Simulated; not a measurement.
# What B97M-V and PBE0 cost for CH2ClF2Si

CH2ClF2Si (SMILES [CH2][Si](F)(F)Cl) has 7 atoms, and is taken here as neutral and with spin multiplicity 4, which need not be its ground state. A run at the PBE0/def2-TZVPD level (224 basis functions) needed 33 s, on 2 threads of an Intel Xeon 6975P-C (Granite Rapids). Every run below took under five minutes.

Neighbour distances: Si–Cl 2.05 Å, Si–F 1.61 Å, Si–C 1.82 Å, C–H 1.10 Å. Single point, run with an electronic-structure code. Settings: def2-TZVPD (224 functions); unrestricted. PBE0 took 33 s on 2 threads of an Intel Xeon 6975P-C (Granite Rapids). Result: energy −988.14497 hartree.

Another geometry was used too. Neighbour distances: Si–Cl 2.03 Å, Si–F 1.58 Å, Si–C 1.81 Å, C–H 1.08 Å. Single point, computed with an electronic-structure code. Settings: aug-pcseg-2 (284 functions); unrestricted. B97M-V took 2.4 min on 4 threads of an Arm Neoverse V1. Result: energy −988.39170 hartree.

The PBE0/def2-TZVPD run was launched with `dft run input.yaml --threads 2 --pin off --max-ram 4350MiB --events-out events.jsonl --progress --plain --runs-dir runs`.

Each time is the wall time of a single run on a shared host, where other jobs can slow it. The program was a development build of December 2026, and later builds may differ in speed. Unless noted, its times include a search for a lower state from other starts. The results hold for the settings shown, and need not be converged.
